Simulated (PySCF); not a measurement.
How long does CAM-B3LYP take for PbH2OF3?

PbH2OF3 has 7 atoms, and is taken here with a charge of −1 and with spin multiplicity 1. A run at the CAM-B3LYP level (92 basis functions) took 5.5 s in PySCF, on 2 threads of an Arm Neoverse V1, building on an earlier run. Every run below took under ten seconds.

Neighbour distances: Pb–F 2.10 to 2.11 Å, O–H 0.97 Å. No bond of normal length joins PbF3 and H2O, which come within 3.12 Å. Single points with forces, computed with PySCF 2.14.0. Settings: Pb def2-SVP with ECP60, F def2-SVP, O def2-SVP, H def2-SVP (92 functions); density fitting; started from an earlier run. Each one ran with 2 threads of an Arm Neoverse V1.

Method     Energy (hartree)  HOMO–LUMO gap (eV)  Wall time
M06-L      −568.76881        5.52                7.4 s
CAM-B3LYP  −568.55281        9.07                5.5 s

No cost ratio is given, because of a start from an earlier run.

The CAM-B3LYP run was launched with:
    OMP_NUM_THREADS=2 python run.py

Times are wall-clock times, each measured once on a host shared with other jobs, which makes it rough. The results hold for the settings shown, and need not be converged.
